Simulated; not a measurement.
# The cost of calculations on Ge2Te5

Ge2Te5 has 7 atoms, and is taken here with a charge of −1 and with spin multiplicity 2. A run at the PBE-QIDH/def2-SVP level (194 basis functions) needed 51 s, on 4 threads of an Arm Neoverse V1, building on an earlier run.

Neighbour distances: Te–Te 2.74 to 2.84 Å, Ge–Te 2.51 to 2.58 Å. Single points, run with an electronic-structure code. Settings: def2-SVP (194 functions); unrestricted; no search from other starts; core potential. Hardware for each run: 4 threads of an Arm Neoverse V1.
- PBE-D4 (started from an earlier run): 13 s; energy −5493.22843 hartree
- PBE0-D4: 39 s; energy −5493.39892 hartree
- PBE-QIDH (38 frozen orbitals; started from an earlier run): 51 s; energy −5491.24577 hartree

No ratio to PBE-D4 is drawn for PBE0-D4 or PBE-QIDH, because of different settings or a start from an earlier run.

The PBE-QIDH run was launched with `dft run in.yaml --threads 4 --pin off --events-out ev --progress --plain --max-ram 4787MiB`.

Times are wall-clock times, each measured once on a shared host, where other jobs can slow it. The times of the program are those of a development build of December 2026. Results belong to these settings; their convergence is not shown here.
